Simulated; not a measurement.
# C6H14S: results and run times by method

C6H14S has 21 atoms, and is taken here with a charge of +1 and with spin multiplicity 2. A run at the CCSD(T)/def2-TZVPP level (424 basis functions) took 8.4 min, on one NVIDIA H100 GPU and 2 threads of an AMD EPYC 7R13 (Zen 3). Every run below took under ten minutes.

Neighbour distances: C–S 1.80 to 1.81 Å, C–C 1.52 Å, C–H 1.09 to 1.10 Å. Single points, computed with an electronic-structure code. Settings: unrestricted. Hardware for each run: one NVIDIA H100 GPU and 2 threads of an AMD EPYC 7R13 (Zen 3).

| Method | Basis | Energy (hartree) | Correlation energy (hartree) | Wall time | Notes |
| --- | --- | --- | --- | --- | --- |
| PBE-D4 | def2-TZVPP (424 functions) | −634.56631 | – | 19 s |  |
| r²SCAN-D4 | def2-TZVPP (424 functions) | −634.88889 | – | 16 s |  |
| B3LYP-D4 | def2-TZVPP (424 functions) | −635.11439 | – | 10 s |  |
| PBE0-D4 | def2-TZVPP (424 functions) | −634.64021 | – | 14 s |  |
| ωB97M-V | def2-TZVPP (424 functions) | −634.88936 | – | 15 s |  |
| B2PLYP | def2-TZVPP (424 functions) | −634.69610 | – | 13 s | 11 frozen orbitals |
| MP2 | def2-QZVPP (832 functions) | −634.01701 | −1.27338 | 27 s | 11 frozen orbitals |
| CCSD(T) | def2-TZVPP (424 functions) | −634.05610 | −1.33498 | 8.4 min | 11 frozen orbitals |

No ratio to PBE-D4/def2-TZVPP is drawn for the higher levels, because of different settings or searches for a lower state. A busy host probably lengthened several of these runs.

The CCSD(T)/def2-TZVPP run was launched with `dft run in.yaml --threads 2 --pin off --events-out ev --progress --plain --max-ram 32768MiB --backend cuda --devices 0, --max-vram 18GiB`.

Each time is the wall time of a single run on a shared host, where other jobs can slow it. Other jobs may have used the GPU too. The program was a development build of December 2026, and later builds may differ in speed. Unless noted, its times include a search for a lower state from other starts. Results belong to these settings; their convergence is not shown here.
